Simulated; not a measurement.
# How long does CCSDT(Q) take for GaBHF?

GaBHF has 4 atoms, and is taken here with a charge of +1 and with spin multiplicity 4, which need not be its ground state. A run at the CCSDT(Q)/cc-pVDZ level (60 basis functions) took 86 s, on 1 thread of an Arm Neoverse V2. Every run below took under five minutes.

Neighbour distances: Ga–F 1.73 Å, Ga–B 1.91 Å, B–H 1.18 Å. Single points, computed with an electronic-structure code. Settings: cc-pVDZ (60 functions); unrestricted. Each one ran with 1 thread of an Arm Neoverse V2.

| Method | Energy (hartree) | Correlation energy (hartree) | Wall time | Notes |
| --- | --- | --- | --- | --- |
| PBE | −2049.16732 | – | 6.5 s |  |
| B97M-V | −2049.19269 | – | 34 s |  |
| r²SCAN | −2049.52489 | – | 17 s |  |
| HF | −2047.44298 | – | 3.7 s |  |
| B3LYP | −2049.63422 | – | 3.1 s |  |
| PBE0 | −2049.20288 | – | 2.9 s |  |
| ωB97M-V | −2049.43435 | – | 11 s |  |
| B2PLYP | −2049.06703 | – | 3.5 s | 16 frozen orbitals |
| MP2 | −2047.72406 | −0.28123 | 4.8 s | 16 frozen orbitals; density fitting |
| RPA@PBE | −2047.88534 | −0.50393 | 8.5 s | 16 frozen orbitals |
| CCSD(T) | −2047.75445 | −0.31148 | 25 s | 16 frozen orbitals |
| CCSDT(Q) | −2047.75696 | −0.31397 | 86 s | 16 frozen orbitals |

No ratio to PBE is drawn for the higher levels, because of different settings or searches for a lower state. CCSDT(Q) lies 2.51 millihartree below CCSD(T).

The CCSDT(Q) run was launched with `dft run in.yaml --threads 1 --pin off --events-out ev --progress --plain --max-ram 2393MiB`.

Times are wall-clock times, each measured once on a host shared with other jobs, which makes it rough. The times of the program are those of a development build of December 2026. Unless noted, its times include a search for a lower state from other starts. Results belong to these settings; their convergence is not shown here.
